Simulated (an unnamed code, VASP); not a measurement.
# NaLiCdS2 at 6 levels of theory: results, times and hardware

The system is a crystal of composition NaLiCdS2. A run at the HSE06 level (5 atoms, 6×6×2 k mesh) finished in 54 s in the unnamed code, on 4 threads of an Arm Neoverse V1.

Cell: 5 atoms, space group P3m1, edges of 4.121, 4.121 and 6.965 Å, angles of 90°, 90° and 120°, 20.48 Å³ per atom. Single points with forces, stress and bands on a path, run with the unnamed code. Settings: no spin polarisation. Hardware for each run: 4 threads of an Arm Neoverse V1.

| Method | Basis | k mesh | Gap (eV) | Pressure (GPa) | Largest force (eV/Å) | Wall time |
| --- | --- | --- | --- | --- | --- | --- |
| PBE | PAW, 420 eV | 12×12×4 | 1.71 | 1.0 | 0.066 | 8.0 s |
| r²SCAN | PAW, 500 eV | 12×12×4 | 2.23 | 0.0 | 0.004 | 17 s |
| HF | PAW, 420 eV | 6×6×2 | 9.14 | 3.8 | 0.185 | 85 s |
| HSE06 | PAW, 420 eV | 6×6×2 | 2.74 | 0.1 | 0.072 | 54 s |
| PBE0 | PAW, 420 eV | 6×6×2 | 3.42 | 0.0 | 0.077 | 56 s |

With matching settings and hardware, PBE0 took about 0.66 times as long as HF. A ratio under one can come from fewer iterations or a quieter host.

The cell is the same as above. Single points with forces and stress, computed with VASP 6.6.1. Settings: no spin polarisation.

| Method | Basis | k mesh | Gap (eV) | Pressure (GPa) | Largest force (eV/Å) | Hardware |
| --- | --- | --- | --- | --- | --- | --- |
| r²SCAN | PAW (Cd, Li_sv, Na_pv, S), 830 eV | 12×12×4 | 2.24 | 0.0 | 0.044 | 1 MPI rank, Intel Xeon Platinum 8375C (Ice Lake) |
| HF | PAW (Cd, Li_sv, Na_pv, S), 650 eV | 6×6×2 | 9.17 | 3.6 | 0.187 | 4 MPI ranks, Intel Xeon Platinum 8488C (Sapphire Rapids) |
| HSE06 | PAW (Cd, Li_sv, Na_pv, S), 650 eV | 6×6×2 | 2.75 | 0.1 | 0.040 | 4 MPI ranks, AMD EPYC 7R13 (Zen 3) |

Starting cell: 5 atoms, space group P3m1, edges of 4.145, 4.145 and 7.063 Å, angles of 90°, 90° and 120°, 21.01 Å³ per atom. Relaxations of cell and atoms, run with the unnamed code. Settings: a 6×6×4 k mesh; no spin polarisation. Hardware for each run: 4 threads of an Arm Neoverse V1.

| Method | Basis | Relaxed volume (Å³/atom) | Gap (eV) | Wall time |
| --- | --- | --- | --- | --- |
| PBEsol | PAW, 420 eV | 20.07 | 1.62 | 7.6 s |
| r²SCAN | PAW, 500 eV | 20.48 | 2.23 | 21 s |

No cost ratio is given, since the runs differ in settings.

The HSE06 (unnamed code) run was launched with `dft run input.yaml --threads 4 --pin off --max-ram 5529MiB --backend cpu --events-out ev --progress --plain --runs-dir out`.

Each time is the wall time of a single run on a shared host, where other jobs can slow it. The times of the unnamed code are those of a development build of December 2026. Gaps are read on the k mesh, which can miss the band edges. Results belong to these settings; their convergence is not shown here.
